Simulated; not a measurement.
NbSn31O64: results and run times by method

The system is a supercell of composition NbSn31O64. A run at the HSE06 level (96 atoms, 1×1×1 k mesh) took 55 s, on one NVIDIA H100 GPU and 4 threads of an AMD EPYC 7R13 (Zen 3), building on an earlier run. Every run below took under a minute.

Cell: 96 atoms, edges of 11.626, 11.626 and 13.654 Å, angles of 54°, 54° and 71.9°, 12.58 Å³ per atom. Single points with forces, run with an electronic-structure code. Settings: spin-polarised; total moment held. Each one ran with one NVIDIA H100 GPU and 4 threads of an AMD EPYC 7R13 (Zen 3).

Method  Basis                         k mesh         Gap (eV)  Largest force (eV/Å)  Net moment (μB)  Wall time  Notes
PBE     PAW (an earlier set), 420 eV  2×2×2 shifted  none      0.301                 1.00             34 s       started from an earlier run; also populations, field gradients and analysis of states
r²SCAN  PAW (an earlier set), 500 eV  1×1×1          0.05      0.133                 1.00             4.8 s
HSE06   PAW (an earlier set), 420 eV  1×1×1          0.23      0.162                 1.00             55 s       started from an earlier run; also populations, field gradients and analysis of states

No ratio to PBE is drawn for r²SCAN or HSE06, since the runs differ in settings. At one k point in this cell, the results of HSE06 may be off.

Each time is the wall time of a single run on a shared host, where other jobs can slow it. Other jobs may have used the GPU too. The times of the program are those of a development build of December 2026. With spin, its times can include a search for a lower state. Gaps lie between the cell's highest filled and lowest empty level on the k mesh. The results hold for the settings shown, and need not be converged.
